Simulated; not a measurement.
# Timings for In12Sb11H32: PBE and PBE0

In12Sb11H32 has 55 atoms, and is taken here with a charge of −1 and with spin multiplicity 3, which need not be its ground state. A run at the PBE0-D4/def2-TZVP level (1342 basis functions) needed 80 s, on one NVIDIA H100 GPU and 11 threads of an AMD EPYC 7R13 (Zen 3).

Neighbour distances: In–Sb 2.78 to 2.92 Å, Sb–H 1.70 to 1.71 Å, In–H 1.73 to 1.75 Å. Single points, computed with an electronic-structure code. Settings: def2-TZVP (1342 functions); unrestricted; no search from other starts; density fitting; core potential. Each one ran with one NVIDIA H100 GPU and 11 threads of an AMD EPYC 7R13 (Zen 3).

| Method | Energy (hartree) | Wall time | Notes |
| --- | --- | --- | --- |
| PBE-D4 | −4944.15001 | 27 s | started from an earlier run |
| PBE0-D4 | −4944.29968 | 80 s |  |

No cost ratio is given, since the runs differ in settings.

The PBE0-D4 run was launched with `dft run in.yaml --threads 11 --pin off --events-out ev --progress --plain --max-ram 174080MiB --backend cuda --devices 0, --max-vram 75GiB`.

Times are wall-clock times, each measured once on a shared host, where other jobs can slow it. The program was a development build of December 2026, and later builds may differ in speed. Results belong to these settings; their convergence is not shown here.
